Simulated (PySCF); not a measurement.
# Timings for C2H3FOSi: RPA@PBE and G₀W₀@PBE0

The system is C2H3FOSi in a periodic box. A run at the G₀W₀@PBE0 level (8 atoms, 1×1×1 k mesh) finished in 28 s in PySCF, on 2 threads of an Intel Xeon at 2.7 GHz, building on an earlier run. Every run below took under a minute.

Cell: 8 atoms, edges of 13.000, 14.000 and 12.000 Å, angles of 90°. Single points, run with PySCF 2.14.0. Settings: Gaussian basis def2-svp (all-electron); a 1×1×1 k mesh; no spin polarisation; integrals read from an earlier run. Each one ran with 2 threads of an Intel Xeon at 2.7 GHz.
- RPA@PBE (9 frozen bands; time includes a second solve with a finite-size correction): 43 s; correlation energy −3.718 eV/atom
- G₀W₀@PBE0 (9 frozen bands): 28 s; gap 11.24 eV

No ratio is drawn from the two times, because of a start from an earlier run. The 11.24 eV of G₀W₀@PBE0 is a quasiparticle gap; its starting point has 6.90 eV.

The G₀W₀@PBE0 run was launched with `OMP_NUM_THREADS=2 python -u run.py > log`.

Each time is the wall time of a single run on a host shared with other jobs, which makes it rough. Gaps lie between the cell's highest filled and lowest empty level on the k mesh. The results hold for the settings shown, and need not be converged.
